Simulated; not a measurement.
What HF and B3LYP cost for CH9AsSSi2

CH9AsSSi2 (SMILES [SiH3]SC[SiH2][AsH2]) has 14 atoms, and is taken here as neutral and with spin multiplicity 1. A geometry optimisation at the B3LYP-D4/def2-SVP level (145 basis functions) took 37 s, on 2 threads of an Intel Xeon Platinum 8375C (Ice Lake).

Neighbour distances at the start include: Si–As 2.30 Å, Si–S 2.10 Å, C–S 1.82 Å, Si–C 1.83 Å. Geometry optimisations, run with an electronic-structure code. Settings: def2-SVP (145 functions).

Method    Energy (hartree)  Dipole (D)  Wall time  Hardware
HF        −3252.10784       1.36        61 s       2 threads, Intel Xeon Platinum 8259CL (Cascade Lake)
B3LYP-D4  −3256.10148       1.06        37 s       2 threads, Intel Xeon Platinum 8375C (Ice Lake)

No ratio is drawn from the two times, since the runs differ in hardware.

The B3LYP-D4 run was launched with:
    dft run input.yaml --threads 2 --pin off --max-ram 3072MiB --backend cpu --events-out ev --progress --plain --runs-dir out

Times are wall-clock times, each measured once on a shared host, where other jobs can slow it. The program was a development build of December 2026, and later builds may differ in speed. Unless noted, its times include a search for a lower state from other starts. Results belong to these settings; their convergence is not shown here.
